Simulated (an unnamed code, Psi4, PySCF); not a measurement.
# Timings for Si2H6O7: PBE, CCSD(T) and more

Si2H6O7 has 15 atoms, and is taken here as neutral and with spin multiplicity 1. A run at the CCSD(T)/def2-TZVPPD level (478 basis functions) needed 23 s in the unnamed code, on one NVIDIA H100 GPU and 11 threads of an AMD EPYC 7R13 (Zen 3).

Neighbour distances: Si–O 1.62 to 1.64 Å, O–H 0.96 Å. Single points, computed with the unnamed code. Settings: def2-TZVPPD (478 functions). Each run used one NVIDIA H100 GPU and 11 threads of an AMD EPYC 7R13 (Zen 3).

| Method | Energy (hartree) | Correlation energy (hartree) | HOMO–LUMO gap (eV) | Wall time | Notes |
| --- | --- | --- | --- | --- | --- |
| BLYP-D4 | −1109.83440 | – | – | 1.7 s |  |
| PBE-D4 | −1109.04794 | – | – | 1.6 s |  |
| B97M-V | −1109.59037 | – | – | 2.0 s |  |
| r²SCAN-D4 | −1109.60415 | – | – | 1.8 s |  |
| HSE06-D4 | −1109.06720 | – | – | 1.8 s |  |
| PBE0-D4 | −1109.10371 | – | 8.61 | 1.7 s |  |
| ωB97M-V | −1109.72834 | – | – | 2.3 s |  |
| B2PLYP | −1109.34096 | – | – | 2.5 s | 17 frozen orbitals |
| CCSD(T) | −1108.14638 | −1.98850 | – | 23 s | 17 frozen orbitals |

No ratio to PBE-D4 is drawn for the higher levels, because of a GPU on a shared host.

Another geometry was used too. Neighbour distances: Si–O 1.64 to 1.67 Å, O–H 0.96 to 0.97 Å. Single points, run with the unnamed code. Settings: def2-TZVP (327 functions); no search from other starts; started from an earlier run. Hardware for each run: 4 threads of an Arm Neoverse V1.

| Method | Energy (hartree) | Correlation energy (hartree) | HOMO–LUMO gap (eV) | Wall time | Notes |
| --- | --- | --- | --- | --- | --- |
| PBE-D4 | −1109.03140 | – | 6.26 | 4.1 s |  |
| MP2 | −1108.00969 | −1.87559 | – | 9.5 s | 17 frozen orbitals |
| RPA@PBE | −1108.85457 | −2.83336 | – | 14 s | 17 frozen orbitals |

No ratio to PBE-D4 is drawn for MP2 or RPA@PBE, because of a start from an earlier run.

Neighbour distances: Si–O 1.62 to 1.64 Å, O–H 0.96 Å. Single points, computed with Psi4 1.11. Settings: def2-SVP (164 functions).

| Method | Energy (hartree) | Correlation energy (hartree) | HOMO–LUMO gap (eV) | Dipole (D) | Hardware | Notes |
| --- | --- | --- | --- | --- | --- | --- |
| PBE | −1108.10900 | – | 6.80 | 1.21 | 1 thread, AMD EPYC 7R43 (Zen 3) | also forces |
| r²SCAN | −1108.67310 | – | 8.00 | 1.26 | 1 thread, AMD EPYC 7R43 (Zen 3) | also forces |
| HF | −1105.22919 | – | 17.63 | 1.38 | 1 thread, AMD EPYC 7R43 (Zen 3) | also forces |
| PBE0 | −1108.17537 | – | 9.64 | 1.27 | 1 thread, AMD EPYC 7R43 (Zen 3) |  |
| B2PLYP | −1108.27814 | – | – | – | 1 thread, Intel Xeon Platinum 8259CL (Cascade Lake) | 17 frozen orbitals; density fitting for correlation |
| MP2 | −1106.69736 | −1.46816 | – | – | 1 thread, AMD EPYC 7R43 (Zen 3) | 17 frozen orbitals |
| MP3 | −1106.71266 | −1.48347 | – | – | 1 thread, Intel Xeon Platinum 8259CL (Cascade Lake) | 17 frozen orbitals; density fitting for correlation |

No ratio to PBE is drawn for the higher levels, since the runs differ in hardware or settings.

The geometry is the same as just above. Single points, computed with PySCF 2.14.0. Settings: def2-SVP (164 functions). Hardware for each run: 1 thread of an Intel Xeon at 2.5 GHz (Skylake/Cascade Lake).

| Method | Energy (hartree) | HOMO–LUMO gap (eV) | Dipole (D) | Notes |
| --- | --- | --- | --- | --- |
| PBE | −1108.10900 | 6.80 | 1.21 |  |
| r²SCAN | −1108.67313 | 8.00 | 1.26 |  |
| PBE0 | −1108.17537 | 9.64 | 1.27 |  |
| B2PLYP | −1108.27812 | – | – | 17 frozen orbitals |

The CCSD(T)/def2-TZVPPD run was launched with `dft run in.yaml --threads 11 --pin off --events-out ev --progress --plain --max-ram 110592MiB --backend cuda --devices 0, --max-vram 75GiB`.

Each time is the wall time of a single run on a host shared with other jobs, which makes it rough. The unnamed code was a development build of December 2026, and later builds may differ in speed. Unless noted, its times include a search for a lower state from other starts. Results belong to these settings; their convergence is not shown here.
